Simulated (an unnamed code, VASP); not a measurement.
# CrBiF3: results and run times by method

The system is a crystal of composition CrBiF3. A run at the r²SCAN level (5 atoms, 6×6×6 k mesh) took 8.9 min in VASP, with 1 MPI rank on an Intel Xeon (Emerald Rapids).

Starting cell: 5 atoms, space group Pm-3m, edges of 4.673 Å, angles of 90°, 20.41 Å³ per atom. Relaxation of cell and atoms, run with the unnamed code. Further output: populations and fields on a grid. Settings: plane waves to 420 eV with PAW; an 8×8×8 k mesh; spin-polarised; PBE. Result: relaxed volume 20.49 Å³/atom, no gap, net moment 5.88 μB.

Another cell: 5 atoms, space group Pm-3m, edges of 3.828 Å, angles of 90°, 11.22 Å³ per atom. Single point with fields on a grid, computed with VASP 6.6.1. Settings: plane waves to 660 eV with PAW (Bi_d, Cr_pv, F); a 6×6×6 k mesh; no spin polarisation; symmetry off. r²SCAN took 8.9 min with 1 MPI rank on an Intel Xeon (Emerald Rapids). Result: no gap, pressure 35.7 GPa.

The time of r²SCAN includes a first step with PBE, which took 2.5 min.

Each step of the r²SCAN run was launched with `mpirun -np 1 vasp_std > vasp.out`.

Each time is the wall time of a single run on a shared host, where other jobs can slow it. The unnamed code was a development build of December 2026. Results belong to these settings; their convergence is not shown here.
